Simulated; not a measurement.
# PtS3: results and run times by method

PtS3 has 4 atoms, and is taken here with a charge of −1 and with spin multiplicity 2. A run at the CCSD(T)/def2-SVPD level (116 basis functions) finished in 74 s, on 2 threads of an Arm Neoverse V2, building on an earlier run.

Neighbour distances: Pt–S 2.15 to 2.19 Å, S–S 2.00 Å. Single points, run with an electronic-structure code. Settings: unrestricted; no search from other starts; core potential; started from an earlier run. Each one ran with 2 threads of an Arm Neoverse V2.
- PBE-D4 (def2-TZVPD, 181 functions; also forces): 7.5 s; energy −1313.66811 hartree
- r²SCAN-D4 (def2-TZVPD, 181 functions): 18 s; energy −1314.08541 hartree
- LC-ωPBE (def2-TZVPD, 181 functions): 17 s; energy −1313.73054 hartree
- PBE0-D4 (def2-TZVPD, 181 functions): 14 s; energy −1313.67447 hartree
- PBE-QIDH (def2-TZVPD, 181 functions; 15 frozen orbitals): 20 s; energy −1313.21359 hartree
- CCSD(T) (def2-SVPD, 116 functions; 15 frozen orbitals): 74 s; energy −1311.54846 hartree, correlation energy −0.82514 hartree

No ratio to PBE-D4/def2-TZVPD is drawn for the higher levels, since the runs differ in settings. ⟨S²⟩ of the unrestricted determinant reaches 1.70, against 0.75 for a pure spin state. The T1 diagnostic reaches 0.056, so coupled cluster is less dependable here than usual.

The CCSD(T)/def2-SVPD run was launched with `dft run in.yaml --threads 2 --pin off --events-out ev --progress --plain --max-ram 4352MiB`.

Times are wall-clock times, each measured once on a shared host, where other jobs can slow it. The times of the program are those of a development build of December 2026. Results belong to these settings; their convergence is not shown here.
